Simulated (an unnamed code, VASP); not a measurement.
# Zn12: PBEsol and r²SCAN

The system is a slab of composition Zn12. A run at the r²SCAN level (12 atoms, 9×9×1 k mesh) took 4.5 s in the unnamed code, on one NVIDIA H100 GPU and 2 threads of an AMD EPYC 7R13 (Zen 3).

Cell: 12 atoms, edges of 5.514, 5.514 and 24.850 Å, angles of 90°, 90° and 120°. Single point with forces, computed with the unnamed code. Settings: plane waves to 500 eV with PAW (an earlier set); a 9×9×1 k mesh; no spin polarisation. r²SCAN took 4.5 s on one NVIDIA H100 GPU and 2 threads of an AMD EPYC 7R13 (Zen 3). Result: no gap, largest force 0.119 eV/Å.

Another structure of this composition: 12 atoms, edges of 2.625, 4.716 and 28.125 Å, angles of 90°. Single point with forces and stress, run with VASP 6.6.1. Settings: plane waves to 400 eV with PAW (Zn); a 12×7×1 k mesh; no spin polarisation; PBEsol. Result: no gap, largest force 0.009 eV/Å.

Each time is the wall time of a single run on a host shared with other jobs, which makes it rough. Other jobs may have used the GPU too. The unnamed code was a development build of December 2026, and later builds may differ in speed. Results belong to these settings; their convergence is not shown here.
